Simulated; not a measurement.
# The cost of calculations on RuZn47O48

The system is a supercell of composition RuZn47O48 with a charge of +1 per cell. A run at the r²SCAN level (96 atoms, 1×1×1 k mesh) needed 16 s, on one NVIDIA H100 GPU and 4 threads of an AMD EPYC 7R13 (Zen 3). Every run below took under a minute.

Cell: 96 atoms, edges of 11.362, 11.362 and 10.588 Å, angles of 90°, 90° and 120°, 12.33 Å³ per atom. Single points with forces, run with an electronic-structure code. Settings: a 1×1×1 k mesh; spin-polarised; total moment held. Each one ran with one NVIDIA H100 GPU and 4 threads of an AMD EPYC 7R13 (Zen 3).

| Method | Basis | Gap (eV) | Largest force (eV/Å) | Net moment (μB) | Wall time | Notes |
| --- | --- | --- | --- | --- | --- | --- |
| PBE | PAW (an earlier set), 420 eV | 0.04 | 0.025 | 1.00 | 9.2 s | started from an earlier run |
| r²SCAN | PAW (an earlier set), 500 eV | 0.04 | 0.068 | 1.00 | 16 s |  |

No cost ratio is given, since the runs differ in settings.

Times are wall-clock times, each measured once on a host shared with other jobs, which makes it rough. Other jobs may have used the GPU too. The program was a development build of December 2026, and later builds may differ in speed. With spin, its times can include a search for a lower state. Gaps lie between the cell's highest filled and lowest empty level on the k mesh. The results hold for the settings shown, and need not be converged.
